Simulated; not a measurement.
# Timings for PbCl2: PBE, CCSD(T) and more

PbCl2 has 3 atoms, and is taken here with a charge of +1 and with spin multiplicity 4, which need not be its ground state. A run at the CCSD(T)/def2-TZVPP level (134 basis functions) needed 17 s, on 4 threads of an Arm Neoverse V2, building on an earlier run.

Neighbour distances: Pb–Cl 2.95 to 2.96 Å, Cl–Cl 2.38 Å. Single points, run with an electronic-structure code. Settings: unrestricted; core potential; started from an earlier run. Each run used 4 threads of an Arm Neoverse V2.

| Method | Basis | Energy (hartree) | Correlation energy (hartree) | Wall time | Notes |
| --- | --- | --- | --- | --- | --- |
| LDA | def2-TZVP (124 functions) | −1109.69351 | – | 0.70 s | no search from other starts |
| PBE-D4 | def2-TZVP (124 functions) | −1112.60300 | – | 1.4 s | no search from other starts |
| r²SCAN-D4 | def2-TZVP (124 functions) | −1112.96471 | – | 3.9 s | no search from other starts |
| B3LYP-D4 | def2-TZVP (124 functions) | −1113.03716 | – | 2.1 s | no search from other starts |
| HSE06-D4 | def2-TZVP (124 functions) | −1112.61257 | – | 2.2 s | no search from other starts |
| PBE0-D4 | def2-TZVP (124 functions) | −1112.62805 | – | 3.4 s |  |
| PBE-QIDH | def2-TZVP (124 functions) | −1112.21025 | – | 4.1 s | 14 frozen orbitals; no search from other starts |
| MP2 | def2-TZVP (124 functions) | −1111.22117 | −0.68843 | 1.8 s | 14 frozen orbitals; no search from other starts |
| RPA@PBE | def2-TZVP (124 functions) | −1111.54725 | −1.08530 | 2.2 s | 14 frozen orbitals; no search from other starts |
| CCSD(T) | def2-TZVPP (134 functions) | −1111.27404 | −0.74116 | 17 s | 14 frozen orbitals; no search from other starts |

No ratio to PBE-D4/def2-TZVP is drawn for the higher levels, because of different settings or a start from an earlier run.

The CCSD(T)/def2-TZVPP run was launched with `dft run in.yaml --threads 4 --pin off --events-out ev --progress --plain --max-ram 3916MiB`.

Each time is the wall time of a single run on a host shared with other jobs, which makes it rough. The times of the program are those of a development build of December 2026. Unless noted, its times include a search for a lower state from other starts. The results hold for the settings shown, and need not be converged.
